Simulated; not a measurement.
# Timings for Sn3Te2: PBE and r²SCAN

The system is a crystal of composition Sn3Te2. A run at the r²SCAN level (5 atoms, 12×12×12 k mesh) took 54 s, on 1 thread of an AMD EPYC 9R45 (Zen 5). Every run below took under five minutes.

Cell: 5 atoms, space group R-3m, edges of 9.983 Å, angles of 25.1°, 31.45 Å³ per atom. Single points with forces and stress, run with an electronic-structure code. Settings: a 12×12×12 k mesh; no spin polarisation. Each one ran with 1 thread of an AMD EPYC 9R45 (Zen 5).

| Method | Basis | Gap (eV) | Pressure (GPa) | Largest force (eV/Å) | Wall time | Notes |
| --- | --- | --- | --- | --- | --- | --- |
| PBE | PAW, 420 eV | none | 0.0 | 0.001 | 1.9 min | also bands on a path, DOS, Bader charges and populations |
| r²SCAN | PAW, 500 eV | none | −1.1 | 0.141 | 54 s |  |

No ratio is drawn from the two times, since the runs differ in settings.

The r²SCAN run was launched with `dft run input.yaml --threads 1 --pin off --max-ram 2560MiB --backend cpu --events-out ev --progress --plain --runs-dir out`.

Times are wall-clock times, each measured once on a shared host, where other jobs can slow it. The times of the program are those of a development build of December 2026. Results belong to these settings; their convergence is not shown here.
